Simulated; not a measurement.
# The cost of calculations on HfZn15O16

The system is a supercell of composition HfZn15O16. A run at the HSE06 level (32 atoms, 1×1×1 shifted k mesh) needed 74 s, on 8 threads of an Intel Xeon at 2.5 GHz (Skylake/Cascade Lake), building on an earlier run. Every run below took under five minutes.

Cell: 32 atoms, edges of 6.560, 6.560 and 10.588 Å, angles of 90°, 90° and 120°, 12.33 Å³ per atom. Single points with forces, run with an electronic-structure code. Settings: a 1×1×1 shifted k mesh; no spin polarisation. Each one ran with 8 threads of an Intel Xeon at 2.5 GHz (Skylake/Cascade Lake).

| Method | Basis | Gap (eV) | Largest force (eV/Å) | Wall time | Notes |
| --- | --- | --- | --- | --- | --- |
| PBE | PAW (an earlier set), 550 eV | 0.90 | 0.040 | 11 s |  |
| r²SCAN | PAW (an earlier set), 500 eV | 0.94 | 0.165 | 12 s |  |
| HSE06 | PAW (an earlier set), 420 eV | 1.28 | 0.233 | 74 s | started from an earlier run; also populations and analysis of states |

No ratio to PBE is drawn for r²SCAN or HSE06, since the runs differ in settings. At one k point in this cell, the results of HSE06 may be off.

The HSE06 run was launched with `dft run input.yaml --threads 8 --pin off --max-ram 19783MiB --backend cpu --events-out ev --progress --plain --runs-dir out`.

Times are wall-clock times, each measured once on a host shared with other jobs, which makes it rough. The times of the program are those of a development build of December 2026. Gaps lie between the cell's highest filled and lowest empty level on the k mesh. The 1×1×1 mesh is coarse, and a denser one would cost more. The results hold for the settings shown, and need not be converged.
